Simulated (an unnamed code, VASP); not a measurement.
# How long does B3LYP take for TiRu?

The system is a crystal of composition TiRu. A relaxation of cell and atoms at the B3LYP level (2 atoms, 5×5×5 k mesh) took 52 s in the unnamed code, on one NVIDIA H100 GPU and 2 threads of an AMD EPYC 7R13 (Zen 3).

Starting cell: 2 atoms, space group Pm-3m, edges of 3.067 Å, angles of 90°, 14.42 Å³ per atom. Relaxations of cell and atoms, run with the unnamed code. Settings: no spin polarisation.

| Method | Basis | k mesh | Relaxed volume (Å³/atom) | Gap (eV) | Wall time | Hardware | Notes |
| --- | --- | --- | --- | --- | --- | --- | --- |
| PBE | PAW, 420 eV | 9×9×9 | 14.64 | none | 9.2 s | 2 threads, Intel Xeon at 2.5 GHz (Skylake/Cascade Lake) | also fields on a grid |
| r²SCAN | PAW, 500 eV | 14×14×14 | 14.41 | none | 31 s | 1 thread, Arm Neoverse V1 |  |
| HF | PAW, 420 eV | 5×5×5 | 15.01 | 6.26 | 50 s | 1 × NVIDIA H100 + 2 threads, AMD EPYC 7R13 (Zen 3) | also fields on a grid |
| B3LYP | PAW, 420 eV | 5×5×5 | 14.68 | none | 52 s | 1 × NVIDIA H100 + 2 threads, AMD EPYC 7R13 (Zen 3) |  |
| PBE0 | PAW, 420 eV | 5×5×5 | 14.34 | 0.72 | 2.3 min | 2 threads, AMD EPYC (Zen 3) |  |
| PBEsol0 | PAW, 420 eV | 5×5×5 | 14.02 | 0.62 | 35 s | 1 × NVIDIA H100 + 2 threads, AMD EPYC 7R13 (Zen 3) | also fields on a grid |

No ratio to PBE is drawn for the higher levels, since the runs differ in hardware and settings.

The cell is the same as at the start above. Single points, computed with VASP 6.6.1. Settings: no spin polarisation.

| Method | Basis | k mesh | Gap (eV) | Pressure (GPa) |
| --- | --- | --- | --- | --- |
| PBE | PAW (Ru_pv, Ti_sv), 520 eV | 6×6×6 | none | 3.0 |
| r²SCAN | PAW (Ru_pv, Ti_sv), 520 eV | 9×9×9 | none | 0.9 |
| HF | PAW (Ru_pv, Ti_sv), 400 eV | 5×5×5 | 6.35 | 8.5 |
| HSE06 | PAW (Ru_pv, Ti_sv), 400 eV | 6×6×6 | none | −3.5 |

Each step of the HSE06 run was launched with `mpirun -np 1 vasp_std > vasp.out`.

Each time is the wall time of a single run on a host shared with other jobs, which makes it rough. Other jobs may have used the GPU too. The unnamed code was a development build of December 2026, and later builds may differ in speed. Gaps are read on the k mesh, which can miss the band edges. Results belong to these settings; their convergence is not shown here.
